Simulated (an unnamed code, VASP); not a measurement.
# PdAl: results and run times by method

The system is a crystal of composition PdAl. A run at the r²SCAN level (2 atoms, 18×18×18 k mesh) needed 21 s in the unnamed code, on 1 thread of an Intel Xeon 6975P-C (Granite Rapids).

Cell: 2 atoms, space group Pm-3m, edges of 3.076 Å, angles of 90°, 14.55 Å³ per atom. Single points with forces, stress, bands on a path, DOS, Bader charges and populations, run with the unnamed code. Settings: an 18×18×18 k mesh; no spin polarisation. Each run used 1 thread of an Intel Xeon 6975P-C (Granite Rapids).

| Method | Basis | Gap (eV) | Pressure (GPa) | Wall time | Notes |
| --- | --- | --- | --- | --- | --- |
| LDA | PAW, 420 eV | none | −9.4 | 18 s | also fields on a grid |
| PBE | PAW, 420 eV | none | 0.0 | 17 s |  |
| r²SCAN | PAW, 500 eV | none | −3.9 | 21 s | also fields on a grid |

No ratio to PBE is drawn for r²SCAN, since the runs differ in settings.

Starting cell: 2 atoms, space group Pm-3m, edges of 2.930 Å, angles of 90°, 12.58 Å³ per atom. Relaxation of cell and atoms, computed with VASP 6.6.1. Settings: plane waves to 600 eV with PAW (Al, Pd); a 6×6×6 k mesh; no spin polarisation. r²SCAN result: relaxed volume 14.21 Å³/atom, no gap.

The r²SCAN (unnamed code) run was launched with `dft run input.yaml --threads 1 --pin off --max-ram 2560MiB --backend cpu --events-out ev --progress --plain --runs-dir out`.

Times are wall-clock times, each measured once on a host shared with other jobs, which makes it rough. The times of the unnamed code are those of a development build of December 2026. The results hold for the settings shown, and need not be converged.
